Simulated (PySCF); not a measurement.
# The cost of calculations on C3H2ClN3O2Si

C3H2ClN3O2Si (SMILES N#Cc1nc(O[SiH2]Cl)no1) has 12 atoms, and is taken here as neutral and with spin multiplicity 1. An NMR calculation at the PBE0/pcSseg-1 level (194 basis functions) needed 38 s in PySCF, on 1 thread of an Intel Xeon Platinum 8488C (Sapphire Rapids).

Neighbour distances include: Si–Cl 1.98 Å, Si–O 1.66 Å, N–O 1.35 Å, C–O 1.29 to 1.34 Å. NMR calculations with fields on a grid, run with PySCF 2.14.0 (with in-house routines). Settings: density fitting. Each run used 1 thread of an Intel Xeon Platinum 8488C (Sapphire Rapids).

| Method | Basis | Mean C shielding (ppm) | Mean H shielding (ppm) | HOMO–LUMO gap (eV) | Wall time | Notes |
| --- | --- | --- | --- | --- | --- | --- |
| LC-ωPBE | 6-31G* (152 functions) | 60.3 | 26.67 | 10.78 | 75 s |  |
| PBE0 | pcSseg-1 (194 functions) | 37.4 | 26.06 | 5.90 | 38 s | also field gradients |

No ratio is drawn from the two times, since the runs differ in settings.

Each time is the wall time of a single run on a host shared with other jobs, which makes it rough. The results hold for the settings shown, and need not be converged.
